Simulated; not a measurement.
# How long does r²SCAN take for C3H12BFN2?

C3H12BFN2 (SMILES CCN(C)BF.N) has 19 atoms, and is taken here as neutral and with spin multiplicity 1. A run at the r²SCAN-D4/def2-SVP level (158 basis functions) needed 2.6 s, on 4 threads of an Arm Neoverse V1. Every run below took under ten seconds.

Neighbour distances include: B–F 1.36 Å, C–N 1.44 Å, C–C 1.53 Å, B–N 1.42 Å. No bond of normal length joins C3H9BFN and NH3, which come within 2.01 Å. Single points, computed with an electronic-structure code. Hardware for each run: 4 threads of an Arm Neoverse V1.

| Method | Basis | Energy (hartree) | Wall time | Notes |
| --- | --- | --- | --- | --- |
| r²SCAN-D4 | def2-SVP (158 functions) | −355.36298 | 2.6 s | no search from other starts |
| HF | STO-3G (47 functions) | −349.18182 | 0.22 s |  |

No ratio is drawn from the two times, since the runs differ in settings.

The r²SCAN-D4/def2-SVP run was launched with `dft run input.yaml --threads 4 --pin off --max-ram 7830MiB --events-out events.jsonl --progress --plain --runs-dir runs`.

Times are wall-clock times, each measured once on a shared host, where other jobs can slow it. The program was a development build of December 2026, and later builds may differ in speed. Unless noted, its times include a search for a lower state from other starts. The results hold for the settings shown, and need not be converged.
